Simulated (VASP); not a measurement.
# What PBE and r²SCAN cost for Na

The system is a slab of composition Na. A run at the r²SCAN level (1 atom, 10×10×1 k mesh) finished in 84 s in VASP, with 1 MPI rank on an AMD EPYC (Zen 5). Every run below took under five minutes.

Cell: 1 atom, edges of 3.635, 3.635 and 9.000 Å, angles of 90°, 90° and 109.5°. Single points, run with VASP 6.6.1. Settings: a 10×10×1 k mesh; no spin polarisation.
- PBE (plane waves to 520 eV with PAW (Na_pv)): 37 s with 1 MPI rank on an Intel Xeon Platinum 8259CL (Cascade Lake); no gap
- r²SCAN (plane waves to 440 eV with PAW (Na_pv)): 84 s with 1 MPI rank on an AMD EPYC (Zen 5); no gap

No ratio is drawn from the two times, since the runs differ in hardware and settings. The time of r²SCAN includes a first step with PBE, which took 15 s.

Each step of the r²SCAN run was launched with `mpirun -np 1 vasp_std > vasp.out`.

Each time is the wall time of a single run on a shared host, where other jobs can slow it. The 10×10×1 mesh is coarse, and a denser one would cost more. The results hold for the settings shown, and need not be converged.
